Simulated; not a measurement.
# The cost of calculations on Na2CS3

The system is a crystal of composition Na2CS3. A run at the HSE06 level (12 atoms, 4×4×2 k mesh) took 3.1 min, on 8 threads of an Arm Neoverse N1. Every run below took under five minutes.

Cell: 12 atoms, space group C2/c, edges of 5.918, 5.918 and 8.517 Å, angles of 104.4°, 104.4° and 64.7°, 21.46 Å³ per atom. Single points with forces, stress and bands on a path, run with an electronic-structure code. Settings: no spin polarisation. Each one ran with 8 threads of an Arm Neoverse N1.

| Method | Basis | k mesh | Gap (eV) | Pressure (GPa) | Largest force (eV/Å) | Wall time |
| --- | --- | --- | --- | --- | --- | --- |
| PBE | PAW, 420 eV | 6×6×4 | 1.19 | 1.2 | 0.198 | 15 s |
| r²SCAN | PAW, 500 eV | 6×6×4 | 1.48 | 0.0 | 0.002 | 21 s |
| HSE06 | PAW, 420 eV | 4×4×2 | 2.28 | 0.0 | 0.264 | 3.1 min |
| PBE0 | PAW, 420 eV | 4×4×2 | 3.01 | −0.1 | 0.277 | 3.1 min |

No ratio to PBE is drawn for r²SCAN, HSE06 or PBE0, since the runs differ in settings.

Starting cell: 12 atoms, space group C2/c, edges of 6.016, 6.016 and 8.670 Å, angles of 104°, 104° and 64.6°, 22.63 Å³ per atom. Relaxation of cell and atoms, computed with an electronic-structure code. Settings: plane waves to 500 eV with PAW; a 4×4×4 k mesh; no spin polarisation. r²SCAN took 51 s on 8 threads of an Arm Neoverse N1. Result: relaxed volume 21.46 Å³/atom, gap 1.53 eV.

The HSE06 run was launched with `dft run input.yaml --threads 8 --pin off --max-ram 11059MiB --backend cpu --events-out ev --progress --plain --runs-dir out`.

Times are wall-clock times, each measured once on a shared host, where other jobs can slow it. The program was a development build of December 2026, and later builds may differ in speed. Gaps are read on the k mesh, which can miss the band edges. Results belong to these settings; their convergence is not shown here.
